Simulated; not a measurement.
# What PBEsol and HSE06 cost for Ca31SiF64

The system is a supercell of composition Ca31SiF64 with a charge of −1 per cell. A run at the HSE06 level (96 atoms, 1×1×1 shifted k mesh) finished in 1.8 min, on one NVIDIA GB300 GPU and 8 threads of an Arm Neoverse V2. Every run below took under five minutes.

Cell: 96 atoms, edges of 10.843 Å, angles of 90°, 13.28 Å³ per atom. Single point with forces, populations and analysis of states, computed with an electronic-structure code. Settings: plane waves to 420 eV with PAW; a 1×1×1 shifted k mesh; spin-polarised; symmetry off. HSE06 took 1.8 min on one NVIDIA GB300 GPU and 8 threads of an Arm Neoverse V2. Result: gap 2.59 eV, largest force 0.227 eV/Å, net moment 1.00 μB.

Starting cell: 96 atoms, edges of 10.843 Å, angles of 90°, 13.28 Å³ per atom. Its atoms' positions may differ from those above. Relaxation of the atoms, computed with an electronic-structure code. Further output: populations. Settings: plane waves to 420 eV with PAW; a 1×1×1 shifted k mesh; spin-polarised; symmetry off. PBEsol took 52 s on one NVIDIA GB300 GPU and 8 threads of an Arm Neoverse V2. Result: gap 1.22 eV, net moment 1.00 μB.

The HSE06 run was launched with `dft run in.yaml --threads 8 --pin off --max-ram 118750MiB --runs-dir r --events-out ev --progress --plain --backend cuda --devices 0,`.

Times are wall-clock times, each measured once on a shared host, where other jobs can slow it. Other jobs may have used the GPU too. The times of the program are those of a development build of December 2026. With spin, its times can include a search for a lower state. Gaps lie between the cell's highest filled and lowest empty level on the k mesh. Results belong to these settings; their convergence is not shown here.
